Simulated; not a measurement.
# How long does r²SCAN take for C3H5AlO4?

C3H5AlO4 (SMILES O=C1CC=[O+][AlH-]([OH])[O]1) has 13 atoms, and is taken here as neutral and with spin multiplicity 1. A run at the r²SCAN-D4/def2-SVP level (141 basis functions) took 3.9 s, on 2 threads of an Arm Neoverse V1.

Neighbour distances include: Al–O 1.63 to 1.87 Å, C–O 1.19 to 1.25 Å, C–C 1.43 to 1.66 Å, Al–H 1.51 Å. Single points, computed with an electronic-structure code. Hardware for each run: 2 threads of an Arm Neoverse V1.
- r²SCAN-D4 (def2-SVP, 141 functions; no search from other starts): 3.9 s; energy −660.15146 hartree, HOMO–LUMO gap 3.40 eV
- HF (STO-3G, 49 functions): 0.32 s; energy −649.55286 hartree

No cost ratio is given, since the runs differ in settings.

The r²SCAN-D4/def2-SVP run was launched with `dft run input.yaml --threads 2 --pin off --max-ram 6090MiB --events-out events.jsonl --progress --plain --runs-dir runs`.

Each time is the wall time of a single run on a host shared with other jobs, which makes it rough. The times of the program are those of a development build of December 2026. Unless noted, its times include a search for a lower state from other starts. The results hold for the settings shown, and need not be converged.
